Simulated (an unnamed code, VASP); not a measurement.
# What PBE and HSE06 cost for MoSi2As4

The system is a slab of composition MoSi2As4. A run at the HSE06 level (7 atoms, 6×6×1 k mesh) finished in 11 min in the unnamed code, on 4 threads of an Arm Neoverse V2.

Cell: 7 atoms, edges of 3.601, 3.601 and 42.687 Å, angles of 90°, 90° and 120°. Single points with forces, stress and bands on a path, computed with the unnamed code. Settings: no spin polarisation. Each run used 4 threads of an Arm Neoverse V2.

| Method | Basis | k mesh | Gap (eV) | Largest force (eV/Å) | Wall time | Notes |
| --- | --- | --- | --- | --- | --- | --- |
| PBE | PAW, 420 eV | 12×12×1 | 0.60 | 0.349 | 21 s | also fields on a grid |
| r²SCAN | PAW, 500 eV | 12×12×1 | 0.67 | 0.001 | 28 s |  |
| HSE06 | PAW, 420 eV | 6×6×1 | 0.86 | 0.186 | 11 min |  |
| PBE0 | PAW, 420 eV | 6×6×1 | 1.44 | 0.172 | 11 min |  |

No ratio to PBE is drawn for r²SCAN, HSE06 or PBE0, since the runs differ in settings.

The cell is the same as above. Single points with forces and stress, computed with VASP 6.6.1. Settings: no spin polarisation.

| Method | Basis | k mesh | Gap (eV) | Largest force (eV/Å) | Notes |
| --- | --- | --- | --- | --- | --- |
| PBE | PAW (As, Mo_sv, Si), 400 eV | 12×12×1 | 0.60 | 0.403 | also fields on a grid |
| r²SCAN | PAW (As, Mo_sv, Si), 440 eV | 12×12×1 | 0.67 | 0.024 |  |
| HSE06 | PAW (As, Mo_sv, Si), 400 eV | 6×6×1 | 0.86 | 0.191 | also fields on a grid |

Another structure of this composition, at the start: 7 atoms, edges of 3.618, 3.618 and 42.687 Å, angles of 90°, 90° and 120°. Relaxation of the atoms and part of the cell, computed with the unnamed code. Settings: plane waves to 500 eV with PAW; a 12×12×1 k mesh; no spin polarisation. r²SCAN took 92 s on 4 threads of an Arm Neoverse V2. Result: gap 0.67 eV.

The HSE06 (unnamed code) run was launched with `dft run input.yaml --threads 4 --pin off --max-ram 5529MiB --backend cpu --events-out ev --progress --plain --runs-dir out`.

Each time is the wall time of a single run on a host shared with other jobs, which makes it rough. The unnamed code was a development build of December 2026, and later builds may differ in speed. Gaps lie between the cell's highest filled and lowest empty level on the k mesh. The results hold for the settings shown, and need not be converged.
